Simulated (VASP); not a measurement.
# PtZnP2Te3: results and run times by method

The system is a crystal of composition PtZnP2Te3. A run at the r²SCAN level (7 atoms, 6×6×4 k mesh) took 9.2 min in VASP, with 1 MPI rank on an AMD EPYC (Zen 5).

Cell: 7 atoms, space group P4mm, edges of 4.786, 4.786 and 7.593 Å, angles of 90°, 24.85 Å³ per atom. Single points with forces and stress, computed with VASP 6.6.1. Settings: a 6×6×4 k mesh; no spin polarisation. Each run used 1 MPI rank on an AMD EPYC (Zen 5).

| Method | Basis | Gap (eV) | Pressure (GPa) | Largest force (eV/Å) | Wall time | Notes |
| --- | --- | --- | --- | --- | --- | --- |
| PBE | PAW (P, Pt, Te, Zn), 500 eV | none | 0.0 | 0.017 | 1.9 min |  |
| r²SCAN | PAW (P, Pt, Te, Zn), 550 eV | none | −1.2 | 0.206 | 9.2 min | also fields on a grid |

No ratio is drawn from the two times, since the runs differ in settings. The time of r²SCAN includes a first step with PBE, which took 2.2 min.

Each step of the r²SCAN run was launched with `mpirun -np 1 vasp_std > vasp.out`.

Each time is the wall time of a single run on a shared host, where other jobs can slow it. The results hold for the settings shown, and need not be converged.
